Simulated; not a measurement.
# Timings for RbTl3: PBE, r²SCAN and more

The system is a crystal of composition RbTl3. A run at the r²SCAN level (8 atoms, 6×6×8 k mesh) finished in 1.7 min, on 2 threads of an Arm Neoverse N1. Every run below took under five minutes.

Cell: 8 atoms, space group P6_3/mmc, edges of 8.263, 8.263 and 5.196 Å, angles of 90°, 90° and 120°, 38.41 Å³ per atom. Single points with forces and stress, computed with an electronic-structure code. Settings: no spin polarisation.

| Method | Basis | k mesh | Gap (eV) | Pressure (GPa) | Largest force (eV/Å) | Wall time | Hardware | Notes |
| --- | --- | --- | --- | --- | --- | --- | --- | --- |
| LDA | PAW, 500 eV | 6×6×8 | none | −1.9 | 0.211 | 81 s | 2 threads, Arm Neoverse N1 | also Bader charges and fields on a grid |
| PBE | PAW, 420 eV | 3×3×4 | none | 0.9 | 0.174 | 2.6 s | 4 threads, Arm Neoverse V1 |  |
| r²SCAN | PAW, 500 eV | 6×6×8 | none | −0.1 | 0.032 | 1.7 min | 2 threads, Arm Neoverse N1 | also Bader charges and fields on a grid |

No ratio to PBE is drawn for r²SCAN, since the runs differ in hardware and settings.

The r²SCAN run was launched with `dft run input.yaml --threads 2 --pin off --max-ram 4096MiB --backend cpu --events-out ev --progress --plain --runs-dir out`.

Times are wall-clock times, each measured once on a shared host, where other jobs can slow it. The times of the program are those of a development build of December 2026. The results hold for the settings shown, and need not be converged.
